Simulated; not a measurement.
# AlPNH6 at 3 levels of theory: results, times and hardware

AlPNH6 (SMILES [NH2][AlH][PH3+]) has 9 atoms, and is taken here with a charge of +1 and with spin multiplicity 1. A run at the CCSD(T)/def2-TZVP level (141 basis functions) took 10 s, on 2 threads of an Arm Neoverse V1.

Neighbour distances include: Al–P 2.47 Å, Al–N 1.75 Å, P–H 1.41 Å, Al–H 1.55 Å. Single points, run with an electronic-structure code. Hardware for each run: 2 threads of an Arm Neoverse V1.

| Method | Basis | Energy (hartree) | Correlation energy (hartree) | HOMO–LUMO gap (eV) | Wall time | Notes |
| --- | --- | --- | --- | --- | --- | --- |
| PBE0 | def2-TZVPD (177 functions) | −641.65104 | – | 6.11 | 4.2 s | also forces |
| CCSD(T) | def2-TZVP (141 functions) | −640.94100 | −0.48890 | – | 10 s | 11 frozen orbitals |

No cost ratio is given, since the runs differ in settings.

Another geometry was used too. Neighbour distances include: Al–P 2.66 Å, Al–N 1.75 Å, P–H 1.43 to 1.47 Å, Al–H 1.51 Å. Single point, run with an electronic-structure code. Settings: def2-SVP (80 functions); no search from other starts. r²SCAN-D4 took 1.4 s on 2 threads of an Arm Neoverse V1. Result: energy −641.56239 hartree.

The CCSD(T)/def2-TZVP run was launched with `dft run input.yaml --threads 2 --pin off --max-ram 4350MiB --events-out events.jsonl --progress --plain --runs-dir runs`.

Each time is the wall time of a single run on a shared host, where other jobs can slow it. The times of the program are those of a development build of December 2026. Unless noted, its times include a search for a lower state from other starts. Results belong to these settings; their convergence is not shown here.
